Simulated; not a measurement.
# How long does CCSD(T) take for ZnSi2NH7O?

ZnSi2NH7O (SMILES [OH][Zn][N]([SiH3])[SiH3]) has 12 atoms, and is taken here as neutral and with spin multiplicity 1. A run at the CCSD(T)/def2-TZVPP level (308 basis functions) needed 4.8 min, on 4 threads of an AMD EPYC 9R45 (Zen 5). Every run below took under five minutes.

Neighbour distances include: Zn–O 1.77 Å, Zn–N 1.82 Å, Si–N 1.72 Å, Si–H 1.49 Å. Single points, run with an electronic-structure code. Each run used 4 threads of an AMD EPYC 9R45 (Zen 5).

| Method | Basis | Energy (hartree) | Correlation energy (hartree) | HOMO–LUMO gap (eV) | Dipole (D) | Wall time | Notes |
| --- | --- | --- | --- | --- | --- | --- | --- |
| LDA | def2-TZVPP (308 functions) | −2486.46623 | – | 4.03 | – | 0.85 s |  |
| revPBE-D4 | def2-TZVPP (308 functions) | −2492.44911 | – | 4.24 | – | 1.2 s |  |
| B97M-V | def2-TZVPP (308 functions) | −2492.17574 | – | 4.59 | – | 4.2 s |  |
| r²SCAN-D4 | def2-TZVPP (308 functions) | −2492.58090 | – | 4.72 | 1.29 | 2.4 s | also forces |
| BHLYP-D4 | def2-TZVPP (308 functions) | −2492.61737 | – | 8.31 | – | 2.1 s |  |
| HSE06-D4 | def2-TZVPP (308 functions) | −2492.05418 | – | 5.56 | – | 2.2 s |  |
| PBE0-D4 | def2-TZVPP (308 functions) | −2492.07613 | – | 6.32 | – | 2.1 s |  |
| B2PLYP | def2-TZVPP (308 functions) | −2492.10126 | – | – | – | 3.4 s | 21 frozen orbitals |
| MP2 | def2-QZVPP (564 functions) | −2490.58742 | −1.30906 | – | – | 13 s | 21 frozen orbitals |
| RPA@PBE | def2-TZVPP (308 functions) | −2490.95585 | −1.84618 | – | – | 2.9 s | 21 frozen orbitals |
| CCSD(T) | def2-TZVPP (308 functions) | −2490.46613 | −1.25625 | – | – | 4.8 min | 21 frozen orbitals |

On like hardware and at like settings, B2PLYP/def2-TZVPP took about 2.7 times as long as revPBE-D4/def2-TZVPP, RPA@PBE/def2-TZVPP about 2.3 times and CCSD(T)/def2-TZVPP about 230 times. No ratio to revPBE-D4/def2-TZVPP is drawn for r²SCAN-D4/def2-TZVPP or MP2/def2-QZVPP, since the runs differ in settings.

The CCSD(T)/def2-TZVPP run was launched with `dft run in.yaml --threads 4 --pin off --events-out ev --progress --plain --max-ram 11315MiB`.

Each time is the wall time of a single run on a host shared with other jobs, which makes it rough. The times of the program are those of a development build of December 2026. Unless noted, its times include a search for a lower state from other starts. The results hold for the settings shown, and need not be converged.
